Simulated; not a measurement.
# What PBE and r²SCAN cost for SrZnSbF

The system is a crystal of composition SrZnSbF. A run at the r²SCAN level (8 atoms, 4×4×2 k mesh) finished in 32 s, on 1 thread of an Intel Xeon at 2.5 GHz (Skylake/Cascade Lake).

Cell: 8 atoms, space group P4/nmm, edges of 4.355, 4.355 and 9.476 Å, angles of 90°, 22.46 Å³ per atom. Single points with forces and stress, run with an electronic-structure code. Settings: no spin polarisation.
- PBE (plane waves to 420 eV with PAW; 6×6×4 mesh; also Bader charges and fields on a grid): 39 s on 2 threads of an Intel Xeon Platinum 8488C (Sapphire Rapids); no gap, pressure −0.2 GPa, largest force 0.078 eV/Å
- r²SCAN (plane waves to 500 eV with PAW; 4×4×2 mesh): 32 s on 1 thread of an Intel Xeon at 2.5 GHz (Skylake/Cascade Lake); gap 0.12 eV, pressure −1.8 GPa, largest force 0.228 eV/Å

No ratio is drawn from the two times, since the runs differ in hardware and settings.

The starting cell is the same as above. Relaxation of cell and atoms, run with an electronic-structure code. Settings: plane waves to 500 eV with PAW; an 8×8×4 k mesh; no spin polarisation. r²SCAN took 12 min on 1 thread of an Intel Xeon at 2.5 GHz (Skylake/Cascade Lake). Result: relaxed volume 21.84 Å³/atom, gap 0.17 eV.

The r²SCAN (single point) run was launched with `dft run input.yaml --threads 1 --pin off --max-ram 2560MiB --backend cpu --events-out ev --progress --plain --runs-dir out`.

Times are wall-clock times, each measured once on a shared host, where other jobs can slow it. The program was a development build of December 2026, and later builds may differ in speed. Gaps are read on the k mesh, which can miss the band edges. Results belong to these settings; their convergence is not shown here.
